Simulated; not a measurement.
# The cost of calculations on AlSiH5O4

AlSiH5O4 (SMILES O[SiH2][O][Al]([OH])[OH]) has 11 atoms, and is taken here as neutral and with spin multiplicity 3, which need not be its ground state. A run at the PBE0/def2-SVPD level (180 basis functions) needed 52 s, on 2 threads of an Arm Neoverse V1. Every run below took under a minute.

Neighbour distances: Si–O 1.66 Å, Al–O 1.69 to 1.71 Å, Si–H 1.49 Å, O–H 0.96 to 0.97 Å. Single point, computed with an electronic-structure code. Settings: def2-SVPD (180 functions); unrestricted. PBE0 took 52 s on 2 threads of an Arm Neoverse V1. Result: energy −834.92467 hartree.

Another geometry was used too. Neighbour distances: Si–O 1.62 to 1.63 Å, Al–O 1.65 to 1.67 Å, Si–H 1.46 Å, O–H 0.95 Å. Single point, run with an electronic-structure code. Settings: def2-SVP (117 functions); unrestricted; no search from other starts. r²SCAN-D4 took 8.4 s on 2 threads of an Arm Neoverse V1. Result: energy −835.24158 hartree.

The PBE0/def2-SVPD run was launched with `dft run input.yaml --threads 2 --pin off --max-ram 5220MiB --events-out events.jsonl --progress --plain --runs-dir runs`.

Each time is the wall time of a single run on a host shared with other jobs, which makes it rough. The program was a development build of December 2026, and later builds may differ in speed. Unless noted, its times include a search for a lower state from other starts. Results belong to these settings; their convergence is not shown here.
